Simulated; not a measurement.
# Timings for MgSi: PBE and r²SCAN

The system is a crystal of composition MgSi. A relaxation of cell and atoms at the r²SCAN level (2 atoms, 6×6×6 k mesh) finished in 4.3 s, on 1 thread of a virtual AMD Turin (Zen 5). Every run below took under a minute.

Starting cell: 2 atoms, space group Pm-3m, edges of 3.388 Å, angles of 90°, 19.45 Å³ per atom. Relaxations of cell and atoms, computed with an electronic-structure code. Settings: no spin polarisation.
- PBE (plane waves to 420 eV with PAW; 16×16×16 mesh): 25 s on 1 thread of an Intel Xeon Platinum 8259CL (Cascade Lake); relaxed volume 18.16 Å³/atom, no gap
- r²SCAN (plane waves to 500 eV with PAW; 6×6×6 mesh): 4.3 s on 1 thread of a virtual AMD Turin (Zen 5); relaxed volume 17.80 Å³/atom, no gap

No cost ratio is given, since the runs differ in hardware and settings.

The r²SCAN run was launched with `dft run input.yaml --threads 1 --pin off --max-ram 3072MiB --backend cpu --events-out ev --progress --plain --runs-dir out`.

Each time is the wall time of a single run on a shared host, where other jobs can slow it. The times of the program are those of a development build of December 2026. The results hold for the settings shown, and need not be converged.
